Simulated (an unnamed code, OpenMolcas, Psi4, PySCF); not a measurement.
# The cost of calculations on AlH3F

AlH3F (SMILES [F][AlH3-]) has 5 atoms, and is taken here with a charge of −1 and with spin multiplicity 1. A run at the CCSD(T)/def2-TZVP level (86 basis functions) finished in Psi4, on 1 thread of an Intel Xeon Platinum 8488C (Sapphire Rapids).

Neighbour distances: Al–F 1.70 Å, Al–H 1.61 Å. Single points, computed with the unnamed code. Settings: STO-3G (17 functions). Each one ran with 1 thread of an Arm Neoverse V2.

| Method | Energy (hartree) | Correlation energy (hartree) | Wall time | Notes |
| --- | --- | --- | --- | --- |
| BLYP | −339.51684 | – | 0.77 s |  |
| PBE | −339.32381 | – | 0.77 s |  |
| r²SCAN | −339.53386 | – | 1.8 s |  |
| HF | −338.66456 | – | 0.08 s |  |
| B3LYP | −339.59447 | – | 0.83 s |  |
| PBE0 | −339.38645 | – | 0.77 s |  |
| ωB97M-V | −339.59743 | – | 12 s |  |
| B2PLYP | −339.32572 | – | 1.0 s | 6 frozen orbitals |
| MP2 | −338.71016 | −0.04560 | 0.08 s | 6 frozen orbitals |
| RPA@PBE | −338.76527 | −0.12332 | 1.1 s | 6 frozen orbitals |
| CCSD(T) | −338.72821 | −0.06366 | 0.12 s | 6 frozen orbitals |
| CCSDT | −338.72842 | −0.06387 | 0.16 s | 6 frozen orbitals |
| CCSDT(Q) | −338.72843 | −0.06387 | 0.18 s | 6 frozen orbitals |
| CCSDTQ | −338.72841 | −0.06385 | 2.2 s | 6 frozen orbitals |
| full CI | −338.72840 | – | 0.40 s | 6 frozen orbitals |

On like hardware and at like settings, ωB97M-V took about 6.7 times as long as r²SCAN, B2PLYP about 0.58 times and RPA@PBE about 0.65 times. A ratio under one can come from fewer iterations or a quieter host. No ratio to r²SCAN is drawn for the other higher levels, because of different settings or a very short run. CCSDTQ lies 0.20 millihartree below CCSD(T).

The geometry is the same as above. Single points, computed with PySCF 2.14.0. Settings: STO-6G (17 functions). Each one ran with 1 thread of an Arm Neoverse V1.

| Method | Energy (hartree) | Correlation energy (hartree) | HOMO–LUMO gap (eV) | Notes |
| --- | --- | --- | --- | --- |
| PBE | −342.25031 | – | 9.78 |  |
| r²SCAN | −342.46716 | – | 10.73 |  |
| PBE0 | −342.30636 | – | 13.25 |  |
| B2PLYP | −342.24645 | – | – | 6 frozen orbitals |
| MP2 | −341.61622 | −0.04486 | – | 6 frozen orbitals |
| CISD | −341.63131 | −0.05994 | – | 6 frozen orbitals |
| CCSD(T) | −341.63385 | −0.06249 | – | 6 frozen orbitals |
| CCSDT(Q) | −341.63405 | −0.06268 | – | 6 frozen orbitals |

The highest filled level lies above zero in at least one run, where the extra charge is then held only by the finite basis. CCSDT(Q) lies 0.20 millihartree below CCSD(T).

The geometry is the same as above. Single points, run with Psi4 1.11.

| Method | Basis | Energy (hartree) | Correlation energy (hartree) | HOMO–LUMO gap (eV) | Hardware | Notes |
| --- | --- | --- | --- | --- | --- | --- |
| BLYP | cc-pVTZ (106 functions) | −344.21032 | – | 5.78 | 1 thread, Intel Xeon 6975P-C (Granite Rapids) | also forces |
| HF | def2-SVP (47 functions) | −343.02715 | – | 14.48 | 1 thread, Intel Xeon Platinum 8259CL (Cascade Lake) |  |
| PBE0 | def2-SVP (47 functions) | −343.79525 | – | 8.38 | 1 thread, AMD EPYC 7B13 (Zen 3) |  |
| B2PLYP | 6-311++G(3df,3pd) (140 functions) | −344.85595 | – | – | 1 thread, AMD EPYC 7R43 (Zen 3) | 6 frozen orbitals; ZORA; density fitting for correlation |
| MP3 | pcseg-2 (106 functions) | −344.16446 | −0.45336 | – | 1 thread, Intel Xeon 6975P-C (Granite Rapids) | no frozen orbitals; DKH3; fitted SCF |
| CCSD(T) | def2-TZVP (86 functions) | −343.63602 | −0.39149 | – | 1 thread, Intel Xeon Platinum 8488C (Sapphire Rapids) | 6 frozen orbitals |

No ratio to BLYP/cc-pVTZ is drawn for the higher levels, since the runs differ in hardware or settings.

The geometry is the same as above. Single points, computed with OpenMolcas 26.06. Settings: STO-3G (17 functions). Each run used 1 thread of an Arm Neoverse V1.

| Method | Energy (hartree) | Correlation energy (hartree) | HOMO–LUMO gap (eV) | Notes |
| --- | --- | --- | --- | --- |
| PBE | −339.32381 | – | 9.69 |  |
| r²SCAN | −339.53382 | – | 10.65 |  |
| HF | −338.66456 | – | 23.07 |  |
| B3LYP | −339.59447 | – | 12.43 |  |
| B2PLYP | −339.32572 | – | – | 6 frozen orbitals |
| MP2 | −338.71016 | −0.04560 | – | 6 frozen orbitals |
| CISD | −338.72557 | −0.06101 | – | 6 frozen orbitals |

The highest filled level lies above zero in at least one run, where the extra charge is then held only by the finite basis.

The CCSD(T)/def2-TZVP run was launched with `psi4 --qcschema input.json -n 1 --memory 1600MB`.

Each time is the wall time of a single run on a shared host, where other jobs can slow it. The times of the unnamed code are those of a development build of December 2026. Unless noted, its times include a search for a lower state from other starts. Results belong to these settings; their convergence is not shown here.
